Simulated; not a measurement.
# How long does revPBE0 take for C2H2ClNS?

C2H2ClNS has 7 atoms, and is taken here with a charge of +1 and with spin multiplicity 2. A run at the revPBE0/cc-pVDZ level (88 basis functions) took 7.0 s, on 2 threads of an Arm Neoverse V1. Every run below took under a minute.

Neighbour distances include: C–Cl 1.74 Å, C–S 1.60 Å, C–N 1.25 Å, C–C 1.49 Å. Single point with forces, computed with an electronic-structure code. Settings: cc-pVDZ (88 functions); unrestricted; scalar-relativistic. revPBE0 took 7.0 s on 2 threads of an Arm Neoverse V1. Result: energy −992.23433 hartree.

Another geometry was used too. Neighbour distances include: C–Cl 1.67 Å, C–S 1.54 Å, C–N 1.20 Å, C–C 1.43 Å. The geometry need not be a minimum. Single point with forces, run with an electronic-structure code. Settings: aug-cc-pVTZ (284 functions); restricted open-shell. PBEsol-D4 took 58 s on 2 threads of an Arm Neoverse V1. Result: energy −987.87379 hartree.

The revPBE0/cc-pVDZ run was launched with `dft run in.yaml --threads 2 --pin off --events-out ev --progress --plain --max-ram 4352MiB`.

Times are wall-clock times, each measured once on a shared host, where other jobs can slow it. The times of the program are those of a development build of December 2026. Unless noted, its times include a search for a lower state from other starts. The results hold for the settings shown, and need not be converged.
